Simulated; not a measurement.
# What r²SCAN and CCSD(T) cost for BSnSiH7

BSnSiH7 has 10 atoms, and is taken here as neutral and with spin multiplicity 1. A run at the CCSD(T)/def2-TZVP level (160 basis functions) needed 16 s, on 2 threads of an Intel Xeon 6975P-C (Granite Rapids).

Neighbour distances include: Sn–Si 2.60 Å, B–Sn 2.19 Å, Sn–H 1.74 Å, Si–H 1.49 to 1.50 Å. Single points, run with an electronic-structure code. Settings: core potential. Hardware for each run: 2 threads of an Intel Xeon 6975P-C (Granite Rapids).

| Method | Basis | Energy (hartree) | Correlation energy (hartree) | HOMO–LUMO gap (eV) | Dipole (D) | Wall time | Notes |
| --- | --- | --- | --- | --- | --- | --- | --- |
| PBE0 | def2-TZVPD (199 functions) | −532.65852 | – | 4.36 | 2.31 | 4.2 s | also forces |
| CCSD(T) | def2-TZVP (160 functions) | −531.62941 | −0.62978 | – | – | 16 s | 10 frozen orbitals |

No ratio is drawn from the two times, since the runs differ in settings.

Another geometry was used too. Neighbour distances include: Sn–Si 2.64 Å, B–Sn 2.39 Å, Sn–H 1.85 Å, Si–H 1.47 to 1.48 Å. Single point, run with an electronic-structure code. Settings: def2-SVP (93 functions); no search from other starts; core potential. r²SCAN-D4 took 0.78 s on 2 threads of an Intel Xeon 6975P-C (Granite Rapids). Result: energy −532.69388 hartree, HOMO–LUMO gap 2.56 eV.

The CCSD(T)/def2-TZVP run was launched with `dft run input.yaml --threads 2 --pin off --max-ram 4350MiB --events-out events.jsonl --progress --plain --runs-dir runs`.

Times are wall-clock times, each measured once on a shared host, where other jobs can slow it. The times of the program are those of a development build of December 2026. Unless noted, its times include a search for a lower state from other starts. Results belong to these settings; their convergence is not shown here.
